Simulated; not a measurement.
# What PBE and HSE06 cost for InGa3P4

The system is a crystal of composition InGa3P4. A run at the HSE06 level (8 atoms, 4×4×4 k mesh) took 4.3 min, on 4 threads of an Intel Xeon Platinum 8259CL (Cascade Lake).

Cell: 8 atoms, space group R3m, edges of 13.094 Å, angles of 17.3°, 21.59 Å³ per atom. Single points with forces, stress and bands on a path, run with an electronic-structure code. Settings: no spin polarisation. Hardware for each run: 4 threads of an Intel Xeon Platinum 8259CL (Cascade Lake).
- PBE (plane waves to 420 eV with PAW; 8×8×8 mesh): 18 s; gap 1.04 eV, pressure 2.2 GPa, largest force 0.049 eV/Å
- r²SCAN (plane waves to 500 eV with PAW; 8×8×8 mesh; also fields on a grid): 34 s; gap 1.45 eV, pressure 0.0 GPa, largest force 0.004 eV/Å
- HSE06 (plane waves to 420 eV with PAW; 4×4×4 mesh): 4.3 min; gap 1.92 eV, pressure 0.5 GPa, largest force 0.067 eV/Å
- PBE0 (plane waves to 420 eV with PAW; 4×4×4 mesh): 4.1 min; gap 2.58 eV, pressure 0.3 GPa, largest force 0.071 eV/Å

No ratio to PBE is drawn for r²SCAN, HSE06 or PBE0, since the runs differ in settings.

Starting cell: 8 atoms, space group R3m, edges of 13.220 Å, angles of 17.3°, 22.23 Å³ per atom. Relaxation of cell and atoms, computed with an electronic-structure code. Settings: plane waves to 500 eV with PAW; a 6×6×6 k mesh; no spin polarisation. r²SCAN took 52 s on 4 threads of an Intel Xeon Platinum 8259CL (Cascade Lake). Result: relaxed volume 21.59 Å³/atom, gap 1.45 eV.

The HSE06 run was launched with `dft run input.yaml --threads 4 --pin off --max-ram 6451MiB --backend cpu --events-out ev --progress --plain --runs-dir out`.

Times are wall-clock times, each measured once on a host shared with other jobs, which makes it rough. The times of the program are those of a development build of December 2026. Gaps are read on the k mesh, which can miss the band edges. The results hold for the settings shown, and need not be converged.
